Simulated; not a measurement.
# The cost of calculations on CHBrFSn

CHBrFSn (SMILES F[CH]=[Sn-][Br]) has 5 atoms, and is taken here with a charge of −1 and with spin multiplicity 1. A run at the CCSD(T)/def2-SVPD level (124 basis functions) finished in 21 s, on 2 threads of an Intel Xeon Platinum 8375C (Ice Lake).

Neighbour distances: Sn–Br 2.72 Å, Sn–C 2.05 Å, C–F 1.39 Å, C–H 1.10 Å. Single points, computed with an electronic-structure code. Settings: core potential. Hardware for each run: 2 threads of an Intel Xeon Platinum 8375C (Ice Lake).
- PBE0 (def2-TZVPD, 199 functions; also forces): 9.9 s; energy −2926.69845 hartree, HOMO–LUMO gap 3.75 eV
- MP2 (def2-TZVPPD, 207 functions; 15 frozen orbitals): 17 s; energy −2924.77320 hartree, correlation energy −1.02530 hartree
- CCSD(T) (def2-SVPD, 124 functions; 15 frozen orbitals): 21 s; energy −2924.00311 hartree, correlation energy −0.73762 hartree

No ratio to PBE0/def2-TZVPD is drawn for MP2/def2-TZVPPD or CCSD(T)/def2-SVPD, since the runs differ in settings.

Another geometry was used too. Neighbour distances: Sn–Br 2.65 Å, Sn–C 2.05 Å, C–F 1.41 Å, C–H 1.09 Å. Single point, run with an electronic-structure code. Settings: def2-SVPD (124 functions); no search from other starts; core potential. r²SCAN-D4 took 1.9 s on 2 threads of an Intel Xeon Platinum 8375C (Ice Lake). Result: energy −2926.66865 hartree, HOMO–LUMO gap 2.61 eV.

The highest filled level lies above zero in at least one run, where the extra charge is then held only by the finite basis.

The CCSD(T)/def2-SVPD run was launched with `dft run input.yaml --threads 2 --pin off --max-ram 4350MiB --events-out events.jsonl --progress --plain --runs-dir runs`.

Times are wall-clock times, each measured once on a host shared with other jobs, which makes it rough. The times of the program are those of a development build of December 2026. Unless noted, its times include a search for a lower state from other starts. Results belong to these settings; their convergence is not shown here.
